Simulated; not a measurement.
# C6H3Li3 at 2 levels of theory: results, times and hardware

C6H3Li3 has 12 atoms, and is taken here as neutral and with spin multiplicity 1. A run at the r²SCAN-D4/def2-SVP level (126 basis functions) finished in 1.7 s, on 2 threads of an Intel Xeon Platinum 8488C (Sapphire Rapids). Every run below took under ten seconds.

Neighbour distances include: C–C 1.21 to 1.37 Å, Li–C 2.02 to 2.49 Å, Li–Li 2.67 to 3.06 Å, C–H 1.05 to 1.06 Å. Single points, computed with an electronic-structure code. Each run used 2 threads of an Intel Xeon Platinum 8488C (Sapphire Rapids).
- r²SCAN-D4 (def2-SVP, 126 functions; no search from other starts): 1.7 s; energy −252.47828 hartree
- HF (STO-3G, 48 functions): 0.28 s; energy −247.98753 hartree

No ratio is drawn from the two times, since the runs differ in settings.

The r²SCAN-D4/def2-SVP run was launched with `dft run input.yaml --threads 2 --pin off --max-ram 4350MiB --events-out events.jsonl --progress --plain --runs-dir runs`.

Times are wall-clock times, each measured once on a shared host, where other jobs can slow it. The program was a development build of December 2026, and later builds may differ in speed. Unless noted, its times include a search for a lower state from other starts. The results hold for the settings shown, and need not be converged.
